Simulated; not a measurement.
# GeAsH5: results and run times by method

GeAsH5 has 7 atoms, and is taken here with a charge of +1 and with spin multiplicity 4, which need not be its ground state. A run at the CCSDT(Q)/cc-pVDZ level (79 basis functions) finished in 15 s, on one NVIDIA H100 GPU and 2 threads of an AMD EPYC 7R13 (Zen 3).

Neighbour distances: Ge–As 2.41 Å, As–H 1.67 to 1.68 Å, Ge–H 1.53 to 1.54 Å. Single points, computed with an electronic-structure code. Settings: cc-pVDZ (79 functions); unrestricted.

| Method | Energy (hartree) | Correlation energy (hartree) | Wall time | Hardware | Notes |
| --- | --- | --- | --- | --- | --- |
| PBE | −4314.66546 | – | 11 s | 1 thread, AMD EPYC 7R13 (Zen 3) |  |
| r²SCAN | −4315.30661 | – | 20 s | 1 thread, AMD EPYC 7R13 (Zen 3) | also forces |
| HF | −4311.96547 | – | 3.3 s | 1 thread, AMD EPYC 7R13 (Zen 3) |  |
| B3LYP | −4315.41764 | – | 5.5 s | 1 thread, AMD EPYC 7R13 (Zen 3) |  |
| HSE06 | −4314.79175 | – | 5.0 s | 1 thread, AMD EPYC 7R13 (Zen 3) |  |
| ωB97M-V | −4315.05590 | – | 22 s | 1 thread, AMD EPYC 7R13 (Zen 3) | also forces |
| B2PLYP | −4314.47189 | – | 7.0 s | 1 thread, AMD EPYC 7R13 (Zen 3) | 28 frozen orbitals |
| RPA@PBE | −4312.31559 | −0.39606 | 12 s | 1 thread, AMD EPYC 7R13 (Zen 3) | 28 frozen orbitals |
| CCSD(T) | −4312.19533 | −0.22986 | 20 s | 1 thread, AMD EPYC 7R13 (Zen 3) | 28 frozen orbitals; also forces |
| CCSDT(Q) | −4312.19702 | −0.23154 | 15 s | 1 × NVIDIA H100 + 2 threads, AMD EPYC 7R13 (Zen 3) | 28 frozen orbitals |

No ratio to PBE is drawn for the higher levels, because of different hardware or settings or searches for a lower state. CCSDT(Q) lies 1.69 millihartree below CCSD(T). A busy host probably lengthened the run of CCSDT(Q).

The CCSDT(Q) run was launched with `dft run in.yaml --threads 2 --pin off --events-out ev --progress --plain --max-ram 24576MiB --backend cuda --devices 0, --max-vram 18GiB`.

Times are wall-clock times, each measured once on a host shared with other jobs, which makes it rough. Other jobs may have used the GPU too. The times of the program are those of a development build of December 2026. Unless noted, its times include a search for a lower state from other starts. Results belong to these settings; their convergence is not shown here.
